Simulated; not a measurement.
# What PBE and r²SCAN cost for LiBeB

The system is a crystal of composition LiBeB. A run at the r²SCAN level (6 atoms, 10×12×6 k mesh) needed 2.6 min, on 2 threads of an AMD EPYC (Zen 3).

Cell: 6 atoms, space group P2_1/m, edges of 3.704, 2.999 and 5.745 Å, angles of 90°, 98.6° and 90°, 10.52 Å³ per atom. Single points with forces and stress, run with an electronic-structure code. Settings: no spin polarisation.
- PBE (plane waves to 420 eV with PAW; 6×6×4 mesh): 3.0 s on 1 thread of an Arm Neoverse V1; no gap, pressure 0.1 GPa, largest force 0.131 eV/Å
- PBEsol (plane waves to 420 eV with PAW; 6×6×4 mesh): 3.3 s on 1 thread of an Arm Neoverse V1; no gap, pressure −0.8 GPa, largest force 0.125 eV/Å
- r²SCAN (plane waves to 500 eV with PAW; 10×12×6 mesh; also Bader charges and fields on a grid): 2.6 min on 2 threads of an AMD EPYC (Zen 3); no gap, pressure 0.1 GPa, largest force 0.091 eV/Å

No ratio to PBE is drawn for r²SCAN, since the runs differ in hardware and settings.

The r²SCAN run was launched with `dft run input.yaml --threads 2 --pin off --max-ram 4096MiB --backend cpu --events-out ev --progress --plain --runs-dir out`.

Times are wall-clock times, each measured once on a host shared with other jobs, which makes it rough. The program was a development build of December 2026, and later builds may differ in speed. Results belong to these settings; their convergence is not shown here.
